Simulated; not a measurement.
# Timings for Si18N24Cl: PBE, HSE06 and more

The system is a supercell of composition Si18N24Cl with a charge of +1 per cell. A run at the HSE06 level (43 atoms, 1×1×1 shifted k mesh) needed 5.8 s, on one NVIDIA H100 GPU and 2 threads of an AMD EPYC 7R13 (Zen 3), building on an earlier run. Every run below took under ten seconds.

Cell: 43 atoms, edges of 7.663, 7.663 and 8.778 Å, angles of 90°, 90° and 120°, 10.38 Å³ per atom. Single points with forces, run with an electronic-structure code. Settings: a 1×1×1 shifted k mesh; no spin polarisation. Each run used one NVIDIA H100 GPU and 2 threads of an AMD EPYC 7R13 (Zen 3).
- PBE (plane waves to 420 eV with PAW (an earlier set); started from an earlier run): 1.5 s; gap 2.23 eV, largest force 0.007 eV/Å
- r²SCAN (plane waves to 500 eV with PAW (an earlier set)): 1.9 s; gap 2.53 eV, largest force 0.221 eV/Å
- HSE06 (plane waves to 420 eV with PAW (an earlier set); started from an earlier run; also populations and analysis of states): 5.8 s; gap 3.70 eV, largest force 0.820 eV/Å

No ratio to PBE is drawn for r²SCAN or HSE06, since the runs differ in settings. The gap is 1.47 eV wider with HSE06 than with PBE.

Times are wall-clock times, each measured once on a host shared with other jobs, which makes it rough. Other jobs may have used the GPU too. The times of the program are those of a development build of December 2026. Gaps lie between the cell's highest filled and lowest empty level on the k mesh. The 1×1×1 mesh is coarse, and a denser one would cost more. Results belong to these settings; their convergence is not shown here.
